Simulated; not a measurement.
# What PBE and r²SCAN cost for RbZr2Si3

The system is a crystal of composition RbZr2Si3. A run at the r²SCAN level (6 atoms, 10×10×4 k mesh) finished in 1.9 min, on 1 thread of an Arm Neoverse V1.

Cell: 6 atoms, space group Cm, edges of 5.115, 5.115 and 9.572 Å, angles of 111.9°, 111.9° and 43°, 26.11 Å³ per atom. Single points with forces and stress, computed with an electronic-structure code. Settings: a 10×10×4 k mesh; no spin polarisation. Hardware for each run: 1 thread of an Arm Neoverse V1.

| Method | Basis | Gap (eV) | Pressure (GPa) | Largest force (eV/Å) | Wall time | Notes |
| --- | --- | --- | --- | --- | --- | --- |
| PBE | PAW, 420 eV | none | 0.0 | 0.012 | 4.7 min | also bands on a path, DOS, Bader charges, populations and fields on a grid |
| r²SCAN | PAW, 500 eV | none | −0.6 | 0.163 | 1.9 min |  |

No ratio is drawn from the two times, since the runs differ in settings.

The r²SCAN run was launched with `dft run input.yaml --threads 1 --pin off --max-ram 2560MiB --backend cpu --events-out ev --progress --plain --runs-dir out`.

Times are wall-clock times, each measured once on a host shared with other jobs, which makes it rough. The program was a development build of December 2026, and later builds may differ in speed. The results hold for the settings shown, and need not be converged.
